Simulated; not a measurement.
# Ge2Si2H: results and run times by method

Ge2Si2H (SMILES [Si]1[SiH][Ge][Ge]1) has 5 atoms, and is taken here as neutral and with spin multiplicity 2. A run at the CCSD(T)/def2-SVP level (105 basis functions) finished in 29 s, on 2 threads of an Intel Xeon 6975P-C (Granite Rapids). Every run below took under a minute.

Neighbour distances: Ge–Ge 2.52 Å, Ge–Si 2.36 to 2.41 Å, Si–Si 2.27 Å, Si–H 1.51 Å. Single points, run with an electronic-structure code. Settings: unrestricted. Each one ran with 2 threads of an Intel Xeon 6975P-C (Granite Rapids).
- MP2 (def2-TZVPP, 194 functions; 28 frozen orbitals): 37 s; energy −4729.79609 hartree, correlation energy −0.66852 hartree
- CCSD(T) (def2-SVP, 105 functions; 28 frozen orbitals): 29 s; energy −4729.04913 hartree, correlation energy −0.65049 hartree

No cost ratio is given, since the runs differ in settings. ⟨S²⟩ of the unrestricted determinant reaches 1.29, against 0.75 for a pure spin state. The T1 diagnostic reaches 0.047, so coupled cluster is less dependable here than usual.

Another geometry was used too. Neighbour distances: Ge–Ge 2.47 Å, Ge–Si 2.30 to 2.38 Å, Si–Si 2.25 Å, Si–H 1.48 Å. Single point, run with an electronic-structure code. Settings: def2-SVP (105 functions); unrestricted; no search from other starts. r²SCAN-D4 took 2.4 s on 2 threads of an Intel Xeon 6975P-C (Granite Rapids). Result: energy −4732.79162 hartree.

The CCSD(T)/def2-SVP run was launched with `dft run input.yaml --threads 2 --pin off --max-ram 4350MiB --events-out events.jsonl --progress --plain --runs-dir runs`.

Each time is the wall time of a single run on a host shared with other jobs, which makes it rough. The program was a development build of December 2026, and later builds may differ in speed. Unless noted, its times include a search for a lower state from other starts. Results belong to these settings; their convergence is not shown here.
